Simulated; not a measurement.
# C2H7AlB at 2 levels of theory: results, times and hardware

C2H7AlB has 11 atoms, and is taken here as neutral and with spin multiplicity 2. A run at the r²SCAN-D4/def2-SVP level (95 basis functions) finished in 2.7 s, on 2 threads of an Intel Xeon Platinum 8488C (Sapphire Rapids). Every run below took under ten seconds.

Neighbour distances include: Al–C 2.05 Å, Al–B 2.32 Å, C–C 1.31 Å, B–C 1.63 Å. Single points, computed with an electronic-structure code. Settings: unrestricted. Hardware for each run: 2 threads of an Intel Xeon Platinum 8488C (Sapphire Rapids).

| Method | Basis | Energy (hartree) | Wall time | Notes |
| --- | --- | --- | --- | --- |
| r²SCAN-D4 | def2-SVP (95 functions) | −347.34713 | 2.7 s | no search from other starts |
| HF | STO-3G (31 functions) | −342.15876 | 0.26 s |  |

No cost ratio is given, since the runs differ in settings. ⟨S²⟩ of the unrestricted determinant reaches 1.07, against 0.75 for a pure spin state.

The r²SCAN-D4/def2-SVP run was launched with `dft run input.yaml --threads 2 --pin off --max-ram 4350MiB --events-out events.jsonl --progress --plain --runs-dir runs`.

Times are wall-clock times, each measured once on a shared host, where other jobs can slow it. The times of the program are those of a development build of December 2026. Unless noted, its times include a search for a lower state from other starts. The results hold for the settings shown, and need not be converged.
